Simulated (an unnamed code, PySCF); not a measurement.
Timings for C5H10Se: r²SCAN, CCSD(T) and more

C5H10Se (SMILES CC(C)(C)C=[Se]) has 16 atoms, and is taken here as neutral and with spin multiplicity 1. A run at the CCSD(T)/def2-SVP level (152 basis functions) finished in 44 s in the unnamed code, on 4 threads of an Arm Neoverse V2.

Neighbour distances: C–Se 1.76 Å, C–C 1.51 to 1.55 Å, C–H 1.10 Å. Single points, run with the unnamed code. Hardware for each run: 4 threads of an Arm Neoverse V2.

Method   Basis                       Energy (hartree)  Correlation energy (hartree)  Wall time  Notes
MP2      def2-TZVPP (343 functions)  −2596.19002       −1.14229                      12 s       14 frozen orbitals
CCSD(T)  def2-SVP (152 functions)    −2595.58824       −1.04925                      44 s       14 frozen orbitals

No ratio is drawn from the two times, since the runs differ in settings.

Another geometry was used too. Neighbour distances: C–Se 1.75 Å, C–C 1.49 to 1.54 Å, C–H 1.09 Å. TDDFT calculation with polarisability, run with PySCF 2.14.0 (with in-house routines). Settings: def2-SVPD (221 functions); density fitting; PBE0 (6 singlets and 2 triplets). Result: lowest singlet excitation 2.12 eV, HOMO–LUMO gap 3.79 eV.

Another geometry was used too. Neighbour distances: C–Se 1.75 Å, C–C 1.50 to 1.54 Å, C–H 1.09 Å. Single point, run with the unnamed code. Settings: def2-SVP (152 functions); no search from other starts. r²SCAN-D4 took 2.2 s on 4 threads of an Arm Neoverse V2. Result: energy −2597.51478 hartree.

The CCSD(T)/def2-SVP run was launched with:
    dft run input.yaml --threads 4 --pin off --max-ram 7830MiB --events-out events.jsonl --progress --plain --runs-dir runs

Each time is the wall time of a single run on a shared host, where other jobs can slow it. The times of the unnamed code are those of a development build of December 2026. Unless noted, its times include a search for a lower state from other starts. The results hold for the settings shown, and need not be converged.
